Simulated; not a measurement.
How long does full CI take for CGa?

CGa has 2 atoms, and is taken here with a charge of +1 and with spin multiplicity 5, which need not be its ground state. A run at the full CI/cc-pVDZ level (41 basis functions) finished in 27 s, on 1 thread of an Arm Neoverse V1. Every run below took under a minute.

Neighbour distances: Ga–C 2.00 Å. Single points, computed with an electronic-structure code.

Method               Basis                    Energy (hartree)  Correlation energy (hartree)  Wall time  Hardware                   Notes
PBE                  cc-pVTZ (73 functions)   −1962.08225       –                             2.5 s      1 thread, Arm Neoverse N1  unrestricted
revPBE               cc-pVTZ (73 functions)   −1962.28483       –                             2.3 s      1 thread, Arm Neoverse N1  unrestricted
r²SCAN               cc-pVTZ (73 functions)   −1962.40419       –                             6.5 s      1 thread, Arm Neoverse N1  unrestricted
HF                   cc-pVTZ (73 functions)   −1960.71607       –                             1.3 s      1 thread, Arm Neoverse N1  unrestricted
B3LYP                cc-pVTZ (73 functions)   −1962.47159       –                             2.9 s      1 thread, Arm Neoverse N1  unrestricted
PBE0                 cc-pVTZ (73 functions)   −1962.13058       –                             2.6 s      1 thread, Arm Neoverse N1  unrestricted
ωB97M-V              cc-pVTZ (73 functions)   −1962.30836       –                             11 s       1 thread, Arm Neoverse N1  unrestricted
B2PLYP               cc-pVTZ (73 functions)   −1961.98668       –                             5.5 s      1 thread, Arm Neoverse N1  15 frozen orbitals; unrestricted
RPA@PBE              cc-pVTZ (73 functions)   −1960.90439       −0.22089                      3.9 s      1 thread, Arm Neoverse N1  15 frozen orbitals; unrestricted
FIC-NEVPT4(SD)(6,6)  def2-SVP (46 functions)  −1960.47487       –                             2.6 s      1 thread, Arm Neoverse N1  frozen core; restricted open-shell
CCSD(T)              cc-pVTZ (73 functions)   −1960.82977       −0.11369                      4.5 s      1 thread, Arm Neoverse N1  15 frozen orbitals; unrestricted
CCSDT(Q)             cc-pVTZ (73 functions)   −1960.83135       −0.11528                      42 s       1 thread, Arm Neoverse N1  15 frozen orbitals; unrestricted
full CI              cc-pVDZ (41 functions)   −1960.73367       –                             27 s       1 thread, Arm Neoverse V1  15 frozen orbitals; restricted open-shell

No ratio to PBE/cc-pVTZ is drawn for the higher levels, because of different hardware or settings or searches for a lower state. CCSDT(Q)/cc-pVTZ lies 1.58 millihartree below CCSD(T)/cc-pVTZ. The T1 diagnostic reaches 0.048, so coupled cluster is less dependable here than usual.

The full CI/cc-pVDZ run was launched with:
    dft run in.yaml --threads 1 --pin off --events-out ev --progress --plain --max-ram 2393MiB

Each time is the wall time of a single run on a host shared with other jobs, which makes it rough. The program was a development build of December 2026, and later builds may differ in speed. Unless noted, its times include a search for a lower state from other starts. The results hold for the settings shown, and need not be converged.
